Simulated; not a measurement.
Sn2H6O: results and run times by method

Sn2H6O has 9 atoms, and is taken here as neutral and with spin multiplicity 1. A run at the CCSD(T)/def2-TZVP level (167 basis functions) needed 43 s, on 4 threads of an Arm Neoverse V2, building on an earlier run. Every run below took under a minute.

Neighbour distances: Sn–O 1.98 Å, Sn–H 1.71 to 1.72 Å. Single points, computed with an electronic-structure code. Settings: def2-TZVP (167 functions); core potential. Hardware for each run: 4 threads of an Arm Neoverse V2.

Method     Energy (hartree)  Correlation energy (hartree)  HOMO–LUMO gap (eV)  Dipole (D)  Wall time  Notes
BLYP-D4    −507.32251        –                             4.49                –           1.2 s      no search from other starts; started from an earlier run
PBE-D4     −507.34567        –                             4.52                –           1.2 s      no search from other starts; started from an earlier run
B97M-V     −507.43568        –                             5.12                –           4.4 s      no search from other starts; started from an earlier run
r²SCAN-D4  −507.56471        –                             5.17                –           2.3 s      no search from other starts; started from an earlier run
HF         −505.07217        –                             13.11               –           1.3 s      no search from other starts; started from an earlier run
PBE0-D4    −507.36897        –                             6.81                –           1.6 s      no search from other starts; started from an earlier run
ωB97M-V    −507.30273        –                             –                   1.05        6.5 s      density fitting; also forces
ωB97X-V    −507.38347        –                             11.08               –           4.5 s      no search from other starts; started from an earlier run
B2PLYP     −506.96089        –                             –                   –           2.8 s      9 frozen orbitals; no search from other starts; started from an earlier run
RPA@PBE    −506.35394        −1.34659                      –                   –           3.0 s      9 frozen orbitals; no search from other starts; started from an earlier run
CCSD(T)    −506.00790        −0.93572                      –                   –           43 s       9 frozen orbitals; no search from other starts; started from an earlier run

No ratio to PBE-D4 is drawn for the higher levels, because of different settings or a start from an earlier run.

The CCSD(T) run was launched with:
    dft run in.yaml --threads 4 --pin off --events-out ev --progress --plain --max-ram 3916MiB

Times are wall-clock times, each measured once on a host shared with other jobs, which makes it rough. The program was a development build of December 2026, and later builds may differ in speed. Unless noted, its times include a search for a lower state from other starts. The results hold for the settings shown, and need not be converged.
